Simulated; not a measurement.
# Timings for ScIn3N4: PBE, HSE06 and more

The system is a crystal of composition ScIn3N4. A run at the HSE06 level (8 atoms, 4×4×4 k mesh) finished in 3.3 min, on 4 threads of an Arm Neoverse V2. Every run below took under five minutes.

Cell: 8 atoms, space group Cm, edges of 6.654, 6.654 and 6.119 Å, angles of 117.3°, 117.3° and 30.9°, 15.28 Å³ per atom. Single points with forces, stress and bands on a path, computed with an electronic-structure code. Settings: no spin polarisation. Each run used 4 threads of an Arm Neoverse V2.

| Method | Basis | k mesh | Gap (eV) | Pressure (GPa) | Largest force (eV/Å) | Wall time | Notes |
| --- | --- | --- | --- | --- | --- | --- | --- |
| PBE | PAW, 420 eV | 8×8×6 | 0.76 | 3.3 | 0.153 | 24 s | also fields on a grid |
| r²SCAN | PAW, 500 eV | 8×8×6 | 1.06 | 0.0 | 0.004 | 40 s |  |
| HSE06 | PAW, 420 eV | 4×4×4 | 1.71 | −1.1 | 0.043 | 3.3 min |  |
| PBE0 | PAW, 420 eV | 4×4×4 | 2.37 | −1.2 | 0.046 | 3.3 min |  |

No ratio to PBE is drawn for r²SCAN, HSE06 or PBE0, since the runs differ in settings.

Starting cell: 8 atoms, space group Cm, edges of 6.718, 6.718 and 6.163 Å, angles of 117.3°, 117.3° and 30.8°, 15.66 Å³ per atom. Relaxation of cell and atoms, run with an electronic-structure code. Settings: plane waves to 500 eV with PAW; an 8×8×4 k mesh; no spin polarisation. r²SCAN took 89 s on 4 threads of an Arm Neoverse V2. Result: relaxed volume 15.28 Å³/atom, gap 1.06 eV.

The HSE06 run was launched with `dft run input.yaml --threads 4 --pin off --max-ram 6451MiB --backend cpu --events-out ev --progress --plain --runs-dir out`.

Times are wall-clock times, each measured once on a shared host, where other jobs can slow it. The program was a development build of December 2026, and later builds may differ in speed. Gaps are read on the k mesh, which can miss the band edges. The results hold for the settings shown, and need not be converged.
